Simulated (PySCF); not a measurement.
# The cost of calculations on C2H9NSeSi

C2H9NSeSi (SMILES CC[Se][SiH2]N) has 14 atoms, and is taken here as neutral and with spin multiplicity 1. An NMR calculation at the B3LYP/pcSseg-1 level (161 basis functions) took 20 s in PySCF, on 1 thread of an Arm Neoverse V1.

Neighbour distances include: Si–Se 2.28 Å, C–Se 1.97 Å, Si–N 1.72 Å, C–C 1.51 Å. NMR calculations, run with PySCF 2.14.0 (with in-house routines). Settings: pcSseg-1 (161 functions); density fitting. Each one ran with 1 thread of an Arm Neoverse V1.

| Method | Mean C shielding (ppm) | Mean H shielding (ppm) | HOMO–LUMO gap (eV) | Wall time |
| --- | --- | --- | --- | --- |
| B97-D | 152.0 | 29.15 | 4.61 | 24 s |
| PBE | 153.6 | 28.91 | 4.53 | 24 s |
| B3LYP | 153.3 | 29.18 | 6.10 | 20 s |
| BHandHLYP | 160.2 | 29.30 | 8.47 | 18 s |
| PBE0 | 159.9 | 29.04 | 6.54 | 19 s |

At the same numerical settings on the same kind of machine, PBE0 took about 0.80 times as long as PBE. A ratio under one can come from fewer iterations or a quieter host. No ratio to PBE is drawn for B3LYP, because of possibly different loads on the hosts.

Each time is the wall time of a single run on a shared host, where other jobs can slow it. Results belong to these settings; their convergence is not shown here.
